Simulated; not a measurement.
# Timings for GeH2O: ωB97 and PBE0

GeH2O has 4 atoms, and is taken here with a charge of −1 and with spin multiplicity 2. A run at the PBE0/def2-TZVPD level (112 basis functions) took 6.3 s, on 1 thread of an AMD EPYC (Zen 3).

Neighbour distances: Ge–O 1.79 Å, Ge–H 1.60 Å, O–H 0.96 Å. Single point, computed with an electronic-structure code. Settings: def2-TZVPD (112 functions); unrestricted; density fitting. ωB97 took 13 s on 2 threads of an AMD EPYC 7R13 (Zen 3). Result: energy −2153.59289 hartree.

Another geometry was used too. Neighbour distances: Ge–O 1.81 Å, Ge–H 1.64 Å, O–H 0.97 Å. Single point, computed with an electronic-structure code. Settings: def2-TZVPD (112 functions); unrestricted; no search from other starts. PBE0 took 6.3 s on 1 thread of an AMD EPYC (Zen 3). Result: energy −2153.12769 hartree.

The PBE0 run was launched with `dft run input.yaml --threads 1 --pin off --max-ram 2610MiB --events-out events.jsonl --progress --plain --runs-dir runs`.

Times are wall-clock times, each measured once on a host shared with other jobs, which makes it rough. The program was a development build of December 2026, and later builds may differ in speed. Unless noted, its times include a search for a lower state from other starts. The results hold for the settings shown, and need not be converged.
